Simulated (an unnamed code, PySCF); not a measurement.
C3H8N: results and run times by method

C3H8N (SMILES [CH2]C(C)N) has 12 atoms, and is taken here as neutral and with spin multiplicity 2.

Neighbour distances: C–N 1.48 Å, C–C 1.48 to 1.53 Å, N–H 1.01 to 1.02 Å, C–H 1.07 to 1.10 Å. Single points, computed with the unnamed code. Settings: unrestricted. Each one ran with 2 threads of an Intel Xeon 6975P-C (Granite Rapids).

Method     Basis                    Energy (hartree)  Wall time  Notes
r²SCAN-D4  def2-SVP (96 functions)  −173.58185        1.6 s      no search from other starts
HF         STO-3G (28 functions)    −170.54915        0.14 s

No cost ratio is given, since the runs differ in settings.

Another geometry was used too. Neighbour distances: C–N 1.51 Å, C–C 1.49 to 1.53 Å, N–H 1.02 to 1.03 Å, C–H 1.10 to 1.12 Å. Single point, run with PySCF 2.14.0 (with in-house routines). Settings: ma-def2-TZVP (188 functions); unrestricted; density fitting; ωB97X-D3(BJ). Result: energy −173.95793 hartree, dipole 1.41 D.

The r²SCAN-D4/def2-SVP run was launched with:
    dft run input.yaml --threads 2 --pin off --max-ram 4350MiB --events-out events.jsonl --progress --plain --runs-dir runs

Each time is the wall time of a single run on a host shared with other jobs, which makes it rough. The unnamed code was a development build of December 2026, and later builds may differ in speed. Unless noted, its times include a search for a lower state from other starts. Results belong to these settings; their convergence is not shown here.
